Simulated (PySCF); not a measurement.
# Timings for C7H8BrN: PBE0 and B3LYP

C7H8BrN (SMILES CNc1cccc(Br)c1) has 17 atoms, and is taken here as neutral and with spin multiplicity 1. A TDDFT calculation at the B3LYP/def2-SVPD level (265 basis functions) needed 43 s in PySCF, on 1 thread of an Intel Xeon 6975P-C (Granite Rapids).

Neighbour distances include: C–Br 1.89 Å, C–N 1.37 to 1.43 Å, C–C 1.39 to 1.41 Å, N–H 1.01 Å. TDDFT calculation with polarisability, computed with PySCF 2.14.0 (with in-house routines). Settings: def2-SVPD (265 functions); density fitting; continuum solvent, chloroform. B3LYP (6 singlets) took 43 s on 1 thread of an Intel Xeon 6975P-C (Granite Rapids). Result: lowest singlet excitation 4.33 eV, HOMO–LUMO gap 5.06 eV.

The geometry is the same as above. NMR calculation, computed with PySCF 2.14.0 (with in-house routines). Settings: pcSseg-1 (217 functions); density fitting; continuum solvent, chloroform. PBE0 took 28 s on 1 thread of an Intel Xeon 6975P-C (Granite Rapids). Result: mean C shielding 67.9 ppm, mean H shielding 26.33 ppm, HOMO–LUMO gap 5.49 eV.

Each time is the wall time of a single run on a shared host, where other jobs can slow it. Results belong to these settings; their convergence is not shown here.
